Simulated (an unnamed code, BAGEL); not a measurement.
# Timings for MgNH2Br: HF and CAM-B3LYP

MgNH2Br (SMILES [NH2][Mg][Br]) has 5 atoms, and is taken here as neutral and with spin multiplicity 3, which need not be its ground state. A run at the CAM-B3LYP/aug-cc-pVQZ level (349 basis functions) finished in 74 s in the unnamed code, on 2 threads of an Arm Neoverse N1. Every run below took under five minutes.

Neighbour distances: Mg–Br 2.33 Å, Mg–N 1.87 Å, N–H 1.01 Å. Single point, computed with the unnamed code. Settings: aug-cc-pVQZ (349 functions); unrestricted. CAM-B3LYP took 74 s on 2 threads of an Arm Neoverse N1. Result: energy −2830.33042 hartree.

The geometry is the same as above. Single point, run with BAGEL 1.2.2. Settings: cc-pVDZ (69 functions); unrestricted; density fitting with qzvpp-jkfit. HF took 2.6 s on 1 thread of an Arm Neoverse V2. Result: energy −2827.60411 hartree, dipole 7.62 D.

The CAM-B3LYP/aug-cc-pVQZ run was launched with `dft run input.yaml --threads 2 --pin off --max-ram 5400MiB --backend cpu --events-out ev --progress --plain --runs-dir out`.

Each time is the wall time of a single run on a host shared with other jobs, which makes it rough. The unnamed code was a development build of December 2026, and later builds may differ in speed. Unless noted, its times include a search for a lower state from other starts. The results hold for the settings shown, and need not be converged.
